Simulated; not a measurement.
C6H24NSi4Ta: results and run times by method

C6H24NSi4Ta has 36 atoms, and is taken here as neutral and with spin multiplicity 1. A run at the MP2/def2-SVP level (322 basis functions) finished in 24 s, on 4 threads of an Arm Neoverse V1, building on an earlier run. Every run below took under a minute.

Neighbour distances include: Ta–Si 3.38 Å, Ta–N 1.78 Å, Ta–C 2.16 Å, Si–N 1.76 Å. Single points, run with an electronic-structure code. Settings: def2-SVP (322 functions); no search from other starts; core potential; started from an earlier run. Each run used 4 threads of an Arm Neoverse V1.

Method     Energy (hartree)  Correlation energy (hartree)  HOMO–LUMO gap (eV)  Dipole (D)  Wall time  Notes
PBE-D4     −1511.37923       –                             4.04                1.75        14 s       also forces
r²SCAN-D4  −1512.10049       –                             4.43                –           21 s
PBE0-D4    −1511.51052       –                             6.06                –           24 s
MP2        −1509.01724       −1.76700                      –                   –           24 s       27 frozen orbitals

No ratio to PBE-D4 is drawn for r²SCAN-D4, PBE0-D4 or MP2, since the runs differ in settings.

The MP2 run was launched with:
    dft run in.yaml --threads 4 --pin off --events-out ev --progress --plain --max-ram 6963MiB

Times are wall-clock times, each measured once on a shared host, where other jobs can slow it. The program was a development build of December 2026, and later builds may differ in speed. The results hold for the settings shown, and need not be converged.
